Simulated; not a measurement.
# Rh5 at 8 levels of theory: results, times and hardware

Rh5 has 5 atoms, and is taken here as neutral and with spin multiplicity 2. A run at the RPA@PBE/def2-TZVP level (200 basis functions) took 57 s, on 4 threads of an Arm Neoverse V2, building on an earlier run.

Neighbour distances: Rh–Rh 2.39 to 3.41 Å. Single points, computed with an electronic-structure code. Settings: def2-TZVP (200 functions); unrestricted; no search from other starts; core potential; started from an earlier run. Each run used 4 threads of an Arm Neoverse V2.

| Method | Energy (hartree) | Correlation energy (hartree) | Dipole (D) | Wall time | Notes |
| --- | --- | --- | --- | --- | --- |
| PBE-D4 | −553.03654 | – | 0.04 | 71 s | also forces |
| revPBE-D4 | −553.22442 | – | – | 59 s |  |
| r²SCAN-D4 | −553.06247 | – | – | 2.3 min |  |
| BHLYP-D4 | −552.12325 | – | – | 2.1 min |  |
| LC-ωPBE | −552.74639 | – | – | 1.8 min |  |
| PBE0-D4 | −552.72471 | – | – | 1.7 min |  |
| MP2 | −550.84642 | −2.29324 | – | 1.8 min | no frozen orbitals |
| RPA@PBE | −551.71158 | −3.65159 | – | 57 s | no frozen orbitals |

No ratio to PBE-D4 is drawn for the higher levels, since the runs differ in settings. ⟨S²⟩ of the unrestricted determinant reaches 5.30, against 0.75 for a pure spin state.

The RPA@PBE run was launched with `dft run in.yaml --threads 4 --pin off --events-out ev --progress --plain --max-ram 4787MiB`.

Times are wall-clock times, each measured once on a shared host, where other jobs can slow it. The program was a development build of December 2026, and later builds may differ in speed. The results hold for the settings shown, and need not be converged.
